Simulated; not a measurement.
# Timings for C2H4SSi: PBE, CCSD(T) and more

C2H4SSi has 8 atoms, and is taken here as neutral and with spin multiplicity 1. A run at the CCSD(T)/def2-TZVPP level (202 basis functions) needed 57 s, on 2 threads of an Arm Neoverse V1. Every run below took under a minute.

Neighbour distances include: C–S 1.83 Å, Si–C 1.71 Å, C–C 1.49 Å, S–H 1.34 Å. Single points, run with an electronic-structure code. Settings: def2-TZVPP (202 functions). Each run used 2 threads of an Arm Neoverse V1.
- PBE-D4: 2.4 s; energy −765.84306 hartree
- r²SCAN-D4: 4.7 s; energy −766.15477 hartree
- B3LYP-D4: 3.1 s; energy −766.31438 hartree
- PBE0-D4: 3.3 s; energy −765.90697 hartree, HOMO–LUMO gap 3.64 eV
- ωB97M-V: 11 s; energy −766.18285 hartree
- CCSD(T) (12 frozen orbitals): 57 s; energy −765.16719 hartree, correlation energy −0.68486 hartree

On like hardware and at like settings, r²SCAN-D4 took about 1.9 times as long as PBE-D4, ωB97M-V about 4.6 times and CCSD(T) about 24 times.

The CCSD(T) run was launched with `dft run in.yaml --threads 2 --pin off --events-out ev --progress --plain --max-ram 4352MiB`.

Each time is the wall time of a single run on a shared host, where other jobs can slow it. The times of the program are those of a development build of December 2026. Unless noted, its times include a search for a lower state from other starts. Results belong to these settings; their convergence is not shown here.
